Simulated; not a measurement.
# The cost of calculations on C2H4ClIO

C2H4ClIO (SMILES COC(Cl)I) has 9 atoms, and is taken here as neutral and with spin multiplicity 1. A run at the CCSD(T)/def2-TZVPP level (241 basis functions) finished in 4.7 min, on 4 threads of an Arm Neoverse V1. Every run below took under five minutes.

Neighbour distances: C–I 2.14 Å, C–Cl 1.80 Å, C–O 1.35 to 1.42 Å, C–H 1.09 to 1.10 Å. Single points, run with an electronic-structure code. Settings: core potential. Hardware for each run: 4 threads of an Arm Neoverse V1.

| Method | Basis | Energy (hartree) | Correlation energy (hartree) | HOMO–LUMO gap (eV) | Dipole (D) | Wall time | Notes |
| --- | --- | --- | --- | --- | --- | --- | --- |
| BLYP-D4 | def2-TZVPP (241 functions) | −911.71578 | – | 3.95 | – | 2.1 s |  |
| revPBE-D4 | def2-TZVPP (241 functions) | −911.74187 | – | 4.06 | – | 2.1 s |  |
| B97M-V | def2-TZVPP (241 functions) | −911.64880 | – | 4.58 | – | 11 s |  |
| r²SCAN-D4 | def2-TZVPP (241 functions) | −911.81004 | – | 4.47 | 2.59 | 5.5 s | also forces |
| HSE06-D4 | def2-TZVPP (241 functions) | −911.48316 | – | 5.34 | – | 4.0 s |  |
| LC-ωPBE | def2-TZVPP (241 functions) | −911.62076 | – | 11.03 | – | 2.9 s |  |
| PBE0-D4 | def2-TZVPP (241 functions) | −911.50066 | – | 6.12 | – | 3.5 s |  |
| B2PLYP | def2-TZVPP (241 functions) | −911.38750 | – | – | – | 7.0 s | 12 frozen orbitals |
| MP2 | def2-QZVPP (443 functions) | −910.65523 | −1.50284 | – | – | 23 s | 12 frozen orbitals |
| RPA@PBE | def2-TZVPP (241 functions) | −910.92558 | −1.85395 | – | – | 7.0 s | 12 frozen orbitals |
| CCSD(T) | def2-TZVPP (241 functions) | −910.44875 | −1.31762 | – | – | 4.7 min | 12 frozen orbitals |

With matching settings and hardware, B2PLYP/def2-TZVPP took about 3.3 times as long as BLYP-D4/def2-TZVPP, RPA@PBE/def2-TZVPP about 3.3 times and CCSD(T)/def2-TZVPP about 140 times. No ratio to BLYP-D4/def2-TZVPP is drawn for r²SCAN-D4/def2-TZVPP or MP2/def2-QZVPP, since the runs differ in settings.

The CCSD(T)/def2-TZVPP run was launched with `dft run in.yaml --threads 4 --pin off --events-out ev --progress --plain --max-ram 10444MiB`.

Times are wall-clock times, each measured once on a host shared with other jobs, which makes it rough. The times of the program are those of a development build of December 2026. Unless noted, its times include a search for a lower state from other starts. The results hold for the settings shown, and need not be converged.
